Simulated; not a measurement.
# The cost of calculations on Rb2AgBiBr6

The system is a crystal of composition Rb2AgBiBr6. A run at the r²SCAN level (10 atoms, 4×4×4 k mesh) finished in 47 s, on 2 threads of an Intel Xeon at 2.7 GHz. Every run below took under a minute.

Cell: 10 atoms, space group Fm-3m, edges of 8.072 Å, angles of 60°, 37.20 Å³ per atom. Single points with forces and stress, computed with an electronic-structure code. Settings: a 4×4×4 k mesh; no spin polarisation.

| Method | Basis | Gap (eV) | Pressure (GPa) | Largest force (eV/Å) | Wall time | Hardware | Notes |
| --- | --- | --- | --- | --- | --- | --- | --- |
| PBEsol | PAW, 420 eV | 1.21 | −1.5 | 0.049 | 7.5 s | 2 threads, Arm Neoverse V1 |  |
| r²SCAN | PAW, 500 eV | 1.70 | −0.8 | 0.028 | 47 s | 2 threads, Intel Xeon at 2.7 GHz | also Bader charges and fields on a grid |

No cost ratio is given, since the runs differ in hardware and settings.

The r²SCAN run was launched with `dft run input.yaml --threads 2 --pin off --max-ram 4096MiB --backend cpu --events-out ev --progress --plain --runs-dir out`.

Each time is the wall time of a single run on a shared host, where other jobs can slow it. The program was a development build of December 2026, and later builds may differ in speed. Gaps are read on the k mesh, which can miss the band edges. Results belong to these settings; their convergence is not shown here.
